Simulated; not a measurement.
C4H2FN3 at 3 levels of theory: results, times and hardware

C4H2FN3 (SMILES N#Cc1nc(F)c[nH]1) has 10 atoms, and is taken here as neutral and with spin multiplicity 1. A run at the CCSD(T)/def2-SVP level (122 basis functions) needed 48 s, on 2 threads of an Intel Xeon at 2.5 GHz (Skylake/Cascade Lake).

Neighbour distances include: C–F 1.32 Å, C–N 1.16 to 1.37 Å, C–C 1.39 to 1.42 Å, N–H 1.01 Å. Single points, run with an electronic-structure code. Each one ran with 2 threads of an Intel Xeon at 2.5 GHz (Skylake/Cascade Lake).

Method   Basis                       Energy (hartree)  Correlation energy (hartree)  Wall time  Notes
MP2      def2-TZVPP (276 functions)  −416.99386        −1.44485                      25 s       8 frozen orbitals
CCSD(T)  def2-SVP (122 functions)    −416.29593        −1.23170                      48 s       8 frozen orbitals

No ratio is drawn from the two times, since the runs differ in settings.

Another geometry was used too. Neighbour distances include: C–F 1.32 Å, C–N 1.15 to 1.37 Å, C–C 1.38 to 1.41 Å, N–H 1.01 Å. Single point, computed with an electronic-structure code. Settings: def2-SVP (122 functions); no search from other starts. r²SCAN-D4 took 4.2 s on 2 threads of an Intel Xeon at 2.5 GHz (Skylake/Cascade Lake). Result: energy −417.16676 hartree, HOMO–LUMO gap 4.29 eV.

The CCSD(T)/def2-SVP run was launched with:
    dft run input.yaml --threads 2 --pin off --max-ram 5220MiB --events-out events.jsonl --progress --plain --runs-dir runs

Each time is the wall time of a single run on a shared host, where other jobs can slow it. The times of the program are those of a development build of December 2026. Unless noted, its times include a search for a lower state from other starts. The results hold for the settings shown, and need not be converged.
